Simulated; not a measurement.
# TaH2OCl4F: results and run times by method

TaH2OCl4F has 9 atoms, and is taken here as neutral and with spin multiplicity 1. A geometry optimisation at the B3LYP-D4/def2-SVP level (142 basis functions) finished in 2.2 min, on 4 threads of an Intel Xeon Platinum 8259CL (Cascade Lake).

Neighbour distances at the start: Ta–Cl 2.27 to 2.45 Å, Ta–O 1.87 Å, F–H 0.93 Å, O–H 0.96 Å. No bond of normal length joins TaHOCl4 and HF, which come within 2.57 Å. Geometry optimisation, run with an electronic-structure code. Settings: def2-SVP (142 functions); core potential. B3LYP-D4 took 2.2 min on 4 threads of an Intel Xeon Platinum 8259CL (Cascade Lake). Result: energy −2073.77577 hartree, dipole 3.59 D.

Neighbour distances at the start: Ta–Cl 2.28 to 2.36 Å, Ta–O 1.99 Å, F–H 0.93 Å, O–H 0.98 Å. No bond of normal length joins TaHOCl4 and HF, which come within 2.21 Å. Geometry optimisation, computed with an electronic-structure code. Settings: def2-SVP (142 functions); core potential. PBE-D4 took 32 s on 4 threads of an Arm Neoverse V1. Result: energy −2072.81007 hartree, dipole 2.35 D.

The B3LYP-D4 run was launched with `dft run input.yaml --threads 4 --pin off --max-ram 5120MiB --backend cpu --events-out ev --progress --plain --runs-dir out`.

Each time is the wall time of a single run on a host shared with other jobs, which makes it rough. The times of the program are those of a development build of December 2026. Unless noted, its times include a search for a lower state from other starts. The results hold for the settings shown, and need not be converged.
